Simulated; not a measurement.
KInO2: results and run times by method

The system is a crystal of composition KInO2. A run at the G₀W₀@PBE level (4 atoms, 4×4×4 k mesh) finished in 4.8 min, on 2 threads of an Intel Xeon Platinum 8488C (Sapphire Rapids). Every run below took under five minutes.

Cell: 4 atoms, space group R-3m, edges of 6.345 Å, angles of 30.2°, 14.35 Å³ per atom. Single points with forces, stress and bands on a path, run with an electronic-structure code. Settings: no spin polarisation. Each run used 4 threads of an Arm Neoverse V2.

Method  Basis        k mesh    Gap (eV)  Pressure (GPa)  Largest force (eV/Å)  Wall time  Notes
PBE     PAW, 420 eV  10×10×10  2.35      5.4             0.291                 2.9 s      also fields on a grid
r²SCAN  PAW, 500 eV  10×10×10  2.88      0.8             0.000                 5.7 s
HSE06   PAW, 420 eV  6×6×6     3.77      0.5             0.131                 78 s

No ratio to PBE is drawn for r²SCAN or HSE06, since the runs differ in settings.

Another cell: 4 atoms, space group R-3m, edges of 6.396 Å, angles of 30°, 14.48 Å³ per atom. Single points, run with an electronic-structure code. Settings: plane waves to 420 eV with PAW; a 4×4×4 k mesh; no spin polarisation. Each one ran with 2 threads of an Intel Xeon Platinum 8488C (Sapphire Rapids).

Method      Gap (eV)  Wall time  Notes
G₀W₀@HSE06  4.39      2.5 min    217 empty bands; screening to 140 eV; contour deformation
G₀W₀@LDA    3.63      73 s       217 empty bands; screening to 140 eV; contour deformation
G₀W₀@PBE    3.70      4.8 min    400 empty bands; screening to 210 eV; contour deformation

The 4.39 eV of G₀W₀@HSE06 is a quasiparticle gap; its starting point has 3.73 eV.

The G₀W₀@PBE run was launched with:
    dft run input.yaml --threads 2 --pin off --max-ram 3686MiB --backend cpu --events-out ev --progress --plain --runs-dir out

Each time is the wall time of a single run on a shared host, where other jobs can slow it. The program was a development build of December 2026, and later builds may differ in speed. Gaps are read on the k mesh, which can miss the band edges. Results belong to these settings; their convergence is not shown here.
